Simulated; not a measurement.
How long does CCSD(T) take for C2H8GeS2?

C2H8GeS2 (SMILES [CH3][Ge]([CH3])([SH])[SH]) has 13 atoms, and is taken here as neutral and with spin multiplicity 1. A run at the CCSD(T)/def2-TZVPP level (306 basis functions) finished in 11 s, on one NVIDIA H100 GPU and 2 threads of an AMD EPYC 7R13 (Zen 3).

Neighbour distances: Ge–S 2.23 Å, Ge–C 1.95 Å, S–H 1.34 Å, C–H 1.09 Å. Single points, run with an electronic-structure code. Each one ran with one NVIDIA H100 GPU and 2 threads of an AMD EPYC 7R13 (Zen 3).

Method     Basis                       Energy (hartree)  Correlation energy (hartree)  HOMO–LUMO gap (eV)  Dipole (D)  Wall time  Notes
PBE-D4     def2-TZVPP (306 functions)  −2953.78587       –                             4.88                1.41        2.7 s      also forces
r²SCAN-D4  def2-TZVPP (306 functions)  −2954.44283       –                             5.40                1.44        3.3 s      also forces
B3LYP-D4   def2-TZVPP (306 functions)  −2954.65868       –                             6.52                1.42        3.5 s      also forces
PBE0-D4    def2-TZVPP (306 functions)  −2953.92381       –                             7.03                –           3.2 s
ωB97X-V    def2-TZVPP (306 functions)  −2954.22051       –                             11.45               –           3.6 s
B2PLYP     def2-TZVPP (306 functions)  −2953.84868       –                             –                   –           6.0 s      21 frozen orbitals
MP2        def2-QZVPP (583 functions)  −2952.31772       −1.29052                      –                   –           6.0 s      21 frozen orbitals
CCSD(T)    def2-TZVPP (306 functions)  −2952.03579       −1.07616                      –                   –           11 s       21 frozen orbitals

No ratio to PBE-D4/def2-TZVPP is drawn for the higher levels, because of different settings or a GPU on a shared host.

The CCSD(T)/def2-TZVPP run was launched with:
    dft run in.yaml --threads 2 --pin off --events-out ev --progress --plain --max-ram 22528MiB --backend cuda --devices 0, --max-vram 18GiB

Each time is the wall time of a single run on a host shared with other jobs, which makes it rough. Other jobs may have used the GPU too. The times of the program are those of a development build of December 2026. Unless noted, its times include a search for a lower state from other starts. Results belong to these settings; their convergence is not shown here.
